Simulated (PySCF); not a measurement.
# C14H14O4 at 3 levels of theory: results, times and hardware

C14H14O4 (SMILES Cc1cc(O)cc(Oc2cc(C)c(O)c(O)c2)c1) has 32 atoms, and is taken here as neutral and with spin multiplicity 1. An NMR calculation at the B3LYP/pcSseg-1 level (376 basis functions) needed 4.0 min in PySCF, on 1 thread of an Intel Xeon at 2.3 GHz.

Neighbour distances: C–O 1.36 to 1.38 Å, C–C 1.38 to 1.50 Å, O–H 0.96 to 0.97 Å, C–H 1.08 to 1.09 Å. NMR calculations, run with PySCF 2.14.0 (with in-house routines). Settings: pcSseg-1 (376 functions); density fitting. Each one ran with 1 thread of an Intel Xeon at 2.3 GHz.
- PBE: 5.7 min; mean C shielding 66.2 ppm, mean H shielding 27.41 ppm, HOMO–LUMO gap 3.75 eV
- B3LYP: 4.0 min; mean C shielding 62.4 ppm, mean H shielding 27.55 ppm, HOMO–LUMO gap 5.27 eV
- PBE0 (also fields on a grid): 4.5 min; mean C shielding 68.4 ppm, mean H shielding 27.38 ppm, HOMO–LUMO gap 5.66 eV

No ratio to PBE is drawn for B3LYP or PBE0, because of different settings or possibly different loads on the hosts.

Times are wall-clock times, each measured once on a shared host, where other jobs can slow it. The results hold for the settings shown, and need not be converged.
